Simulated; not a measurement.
# Sn36Se72: results and run times by method

The system is a slab of composition Sn36Se72. A run at the HSE06 level (108 atoms, 1×1×1 k mesh) finished in 15 min, on one NVIDIA GB300 GPU and 8 threads of an Arm Neoverse V2.

Cell: 108 atoms, edges of 22.809, 22.809 and 18.000 Å, angles of 90°, 90° and 120°. Single points with forces, populations and analysis of states, run with an electronic-structure code. Settings: a 1×1×1 k mesh; no spin polarisation. Each run used one NVIDIA GB300 GPU and 8 threads of an Arm Neoverse V2.

| Method | Basis | Gap (eV) | Largest force (eV/Å) | Wall time | Notes |
| --- | --- | --- | --- | --- | --- |
| PBEsol | PAW, 420 eV | 0.75 | 0.009 | 34 s | also stress |
| r²SCAN | PAW, 500 eV | 1.10 | 0.036 | 47 s |  |
| HSE06 | PAW, 420 eV | 1.46 | 0.187 | 15 min |  |

No ratio to PBEsol is drawn for r²SCAN or HSE06, since the runs differ in settings. From PBEsol to HSE06 the gap goes from 0.75 to 1.46 eV.

The HSE06 run was launched with `dft run in.yaml --threads 8 --pin off --max-ram 118750MiB --runs-dir r --events-out ev --progress --plain --backend cuda --devices 0,`.

Times are wall-clock times, each measured once on a host shared with other jobs, which makes it rough. Other jobs may have used the GPU too. The times of the program are those of a development build of December 2026. Gaps lie between the cell's highest filled and lowest empty level on the k mesh. Results belong to these settings; their convergence is not shown here.
